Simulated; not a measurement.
InSiNH8: results and run times by method

InSiNH8 (SMILES [NH3+][InH2-][SiH3]) has 11 atoms, and is taken here as neutral and with spin multiplicity 3, which need not be its ground state. A run at the PBE0/def2-TZVPD level (208 basis functions) needed 17 s, on 2 threads of an Arm Neoverse V2.

Neighbour distances include: In–Si 2.59 Å, In–N 2.40 Å, In–H 1.74 Å, Si–H 1.50 to 1.51 Å. Single point, computed with an electronic-structure code. Settings: def2-TZVPD (208 functions); unrestricted; core potential. PBE0 took 17 s on 2 threads of an Arm Neoverse V2. Result: energy −538.86040 hartree.

Another geometry was used too. Neighbour distances include: In–Si 2.56 Å, In–N 2.44 Å, In–H 1.74 Å, Si–H 1.47 to 1.48 Å. Single point, run with an electronic-structure code. Settings: def2-SVP (98 functions); unrestricted; no search from other starts; core potential. r²SCAN-D4 took 3.6 s on 2 threads of an Arm Neoverse V2. Result: energy −538.87261 hartree.

The PBE0/def2-TZVPD run was launched with:
    dft run input.yaml --threads 2 --pin off --max-ram 5220MiB --events-out events.jsonl --progress --plain --runs-dir runs

Each time is the wall time of a single run on a shared host, where other jobs can slow it. The times of the program are those of a development build of December 2026. Unless noted, its times include a search for a lower state from other starts. The results hold for the settings shown, and need not be converged.
